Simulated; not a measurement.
# CH8AlBOSi at 2 levels of theory: results, times and hardware

CH8AlBOSi (SMILES CB([SiH3])[O][AlH2]) has 13 atoms, and is taken here as neutral and with spin multiplicity 1. A run at the r²SCAN-D4/def2-SVP level (118 basis functions) finished in 2.5 s, on 2 threads of an Intel Xeon at 2.7 GHz.

Neighbour distances include: Al–O 1.66 Å, B–Si 1.98 Å, B–O 1.35 Å, B–C 1.59 Å. Single points, run with an electronic-structure code. Hardware for each run: 2 threads of an Intel Xeon at 2.7 GHz.

| Method | Basis | Energy (hartree) | Wall time | Notes |
| --- | --- | --- | --- | --- |
| r²SCAN-D4 | def2-SVP (118 functions) | −674.56953 | 2.5 s | no search from other starts |
| HF | STO-3G (41 functions) | −665.00087 | 0.41 s |  |

No cost ratio is given, since the runs differ in settings.

The r²SCAN-D4/def2-SVP run was launched with `dft run input.yaml --threads 2 --pin off --max-ram 4350MiB --events-out events.jsonl --progress --plain --runs-dir runs`.

Times are wall-clock times, each measured once on a shared host, where other jobs can slow it. The program was a development build of December 2026, and later builds may differ in speed. Unless noted, its times include a search for a lower state from other starts. Results belong to these settings; their convergence is not shown here.
